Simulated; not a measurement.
How long does PBE0 take for CH7NO3Zr?

CH7NO3Zr has 13 atoms, and is taken here as neutral and with spin multiplicity 1. A geometry optimisation at the PBE0-D4/def2-TZVP level (237 basis functions) finished in 84 s, on 8 threads of an Arm Neoverse V2.

Neighbour distances include: Zr–O 1.90 Å, Zr–N 2.03 Å, Zr–C 2.86 Å, C–N 1.47 Å. Single points, computed with an electronic-structure code. Each run used 2 threads of an Arm Neoverse V1.

Method     Basis                     Energy (hartree)  HOMO–LUMO gap (eV)  Wall time  Notes
r²SCAN-D4  def2-SVP (136 functions)  −369.60324        4.88                4.2 s      no search from other starts; core potential
HF         STO-3G (59 functions)     −3820.21396       –                   0.62 s

No ratio is drawn from the two times, since the runs differ in settings.

Neighbour distances at the start include: Zr–O 1.89 to 1.90 Å, Zr–N 2.03 Å, Zr–C 2.85 Å, C–N 1.47 Å. Geometry optimisation, run with an electronic-structure code. Settings: def2-TZVP (237 functions); core potential. PBE0-D4 took 84 s on 8 threads of an Arm Neoverse V2. Result: energy −369.80508 hartree, dipole 0.47 D.

The PBE0-D4/def2-TZVP run was launched with:
    dft run in.yaml --threads 8 --pin off --events-out ev --progress --plain --max-ram 18278MiB

Times are wall-clock times, each measured once on a shared host, where other jobs can slow it. The times of the program are those of a development build of December 2026. Unless noted, its times include a search for a lower state from other starts. Results belong to these settings; their convergence is not shown here.
